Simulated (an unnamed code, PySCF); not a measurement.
# Timings for SeF4: BLYP, CCSD(T) and more

SeF4 (SMILES F[Se](F)(F)F) has 5 atoms, and is taken here as neutral and with spin multiplicity 3, which need not be its ground state.

Neighbour distances: Se–F 1.78 Å. Single points, computed with PySCF 2.14.0. Settings: unrestricted. Hardware for each run: 1 thread of an Arm Neoverse V2.

| Method | Basis | Energy (hartree) | Dipole (D) | Wall time | Notes |
| --- | --- | --- | --- | --- | --- |
| BLYP | def2-SVP (88 functions) | −2800.06431 | 2.01 | 50 s |  |
| revPBE | def2-SVP (88 functions) | −2799.71973 | 1.99 | 45 s |  |
| TPSS | def2-SVP (88 functions) | −2800.01069 | 2.06 | 1.7 min |  |
| r²SCAN | def2-SVP (88 functions) | −2799.86697 | 2.25 | 1.8 min |  |
| HF | 3-21G (58 functions) | −2783.72366 | 4.90 | 1.1 s |  |
| B3LYP | def2-SVP (88 functions) | −2800.04613 | 3.10 | 68 s |  |
| CAM-B3LYP | def2-SVP (88 functions) | −2800.04078 | 3.29 | 65 s |  |
| PBE0 | def2-SVP (88 functions) | −2799.35462 | 3.22 | 53 s |  |
| B2PLYP | def2-SVP (88 functions) | −2799.32196 | – | 62 s | 13 frozen orbitals |

At the same numerical settings on the same kind of machine, r²SCAN/def2-SVP took about 2.1 times as long as BLYP/def2-SVP, PBE0/def2-SVP about as long and B2PLYP/def2-SVP about 1.2 times.

Another geometry was used too. Neighbour distances: Se–F 1.80 Å. Single points, computed with the unnamed code. Settings: unrestricted. Each run used 1 thread of an Arm Neoverse V1.

| Method | Basis | Energy (hartree) | Correlation energy (hartree) | Notes |
| --- | --- | --- | --- | --- |
| PBE0 | def2-TZVPD (217 functions) | −2800.32302 | – | also forces |
| MP2 | def2-TZVPP (172 functions) | −2798.89554 | −1.29065 | 13 frozen orbitals |
| CCSD(T) | def2-SVP (88 functions) | −2797.79265 | −1.01949 | 13 frozen orbitals |

No ratio to PBE0/def2-TZVPD is drawn for MP2/def2-TZVPP or CCSD(T)/def2-SVP, since the runs differ in settings.

The CCSD(T)/def2-SVP run was launched with `dft run input.yaml --threads 1 --pin off --max-ram 2610MiB --events-out events.jsonl --progress --plain --runs-dir runs`.

Each time is the wall time of a single run on a host shared with other jobs, which makes it rough. The unnamed code was a development build of December 2026. The results hold for the settings shown, and need not be converged.
